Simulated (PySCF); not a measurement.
# What LC-ωPBE and PBE0 cost for C4H5N

C4H5N (SMILES [H]N=C(C)C#C) has 10 atoms, and is taken here as neutral and with spin multiplicity 1. An NMR calculation at the PBE0/pcSseg-1 level (110 basis functions) took 6.6 s in PySCF, on 1 thread of an Arm Neoverse V1.

Neighbour distances: C–N 1.26 Å, C–C 1.20 to 1.50 Å, N–H 1.02 Å, C–H 1.05 to 1.09 Å. NMR calculations, computed with PySCF 2.14.0 (with in-house routines). Settings: density fitting. Each run used 1 thread of an Arm Neoverse V1.

| Method | Basis | Mean C shielding (ppm) | Mean H shielding (ppm) | HOMO–LUMO gap (eV) | Wall time | Notes |
| --- | --- | --- | --- | --- | --- | --- |
| LC-ωPBE | Sadlej pVTZ (165 functions) | 111.9 | 27.45 | 11.68 | 15 s | continuum solvent, acetonitrile |
| PBE0 | pcSseg-1 (110 functions) | 95.7 | 27.47 | 6.58 | 6.6 s | also field gradients |

No cost ratio is given, since the runs differ in settings.

Each time is the wall time of a single run on a shared host, where other jobs can slow it. The results hold for the settings shown, and need not be converged.
